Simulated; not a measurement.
# How long does MP2 take for B3N3H5?

B3N3H5 has 11 atoms, and is taken here as neutral and with spin multiplicity 2. A run at the MP2/def2-SVP level (109 basis functions) needed 2.9 s, on 1 thread of an AMD EPYC 9R45 (Zen 5). Every run below took under a minute.

Neighbour distances: B–N 1.40 to 1.44 Å, N–H 1.01 Å, B–H 1.21 Å. Single points, computed with an electronic-structure code. Settings: def2-SVP (109 functions); unrestricted. Hardware for each run: 1 thread of an AMD EPYC 9R45 (Zen 5).

| Method | Energy (hartree) | Correlation energy (hartree) | Wall time | Notes |
| --- | --- | --- | --- | --- |
| PBE | −241.47006 | – | 3.0 s |  |
| r²SCAN | −241.65396 | – | 4.8 s |  |
| HF | −240.32431 | – | 2.6 s |  |
| B3LYP | −241.80921 | – | 3.3 s |  |
| PBE0-D4 | −241.50868 | – | 3.3 s |  |
| ωB97M-V | −241.69860 | – | 11 s |  |
| MP2 | −241.01939 | −0.69508 | 2.9 s | 6 frozen orbitals |

No ratio to PBE is drawn for the higher levels, because of searches for a lower state.

The MP2 run was launched with `dft run job.yaml --threads 1 --pin off --max-ram 3480MiB --events-out events.jsonl --progress --plain --runs-dir runs`.

Times are wall-clock times, each measured once on a shared host, where other jobs can slow it. The times of the program are those of a development build of December 2026. Unless noted, its times include a search for a lower state from other starts. The results hold for the settings shown, and need not be converged.
